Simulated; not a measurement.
# HfNH3Cl3F at 2 levels of theory: results, times and hardware

HfNH3Cl3F has 9 atoms, and is taken here as neutral and with spin multiplicity 1. A geometry optimisation at the BHLYP-D4/def2-SVP level (129 basis functions) needed 69 s, on 4 threads of an Arm Neoverse V2. Every run below took under five minutes.

Neighbour distances at the start: Hf–Cl 2.34 Å, Hf–N 2.15 Å, F–H 0.92 Å, N–H 1.01 Å. No bond of normal length joins HfNH2Cl3 and HF, which come within 2.25 Å. Geometry optimisation, run with an electronic-structure code. Settings: def2-SVP (129 functions); core potential. BHLYP-D4 took 69 s on 4 threads of an Arm Neoverse V2. Result: energy −1584.67747 hartree, dipole 6.22 D.

Neighbour distances at the start: Hf–Cl 2.35 Å, Hf–N 2.15 Å, F–H 0.94 Å, N–H 1.03 Å. No bond of normal length joins HfNH2Cl3 and HF, which come within 2.25 Å. Geometry optimisation, computed with an electronic-structure code. Settings: def2-SVP (129 functions); core potential. PBE took 60 s on 4 threads of an Arm Neoverse V1. Result: energy −1584.12483 hartree, dipole 5.99 D.

The BHLYP-D4 run was launched with `dft run input.yaml --threads 4 --pin off --max-ram 5120MiB --backend cpu --events-out ev --progress --plain --runs-dir out`.

Each time is the wall time of a single run on a shared host, where other jobs can slow it. The times of the program are those of a development build of December 2026. Unless noted, its times include a search for a lower state from other starts. Results belong to these settings; their convergence is not shown here.
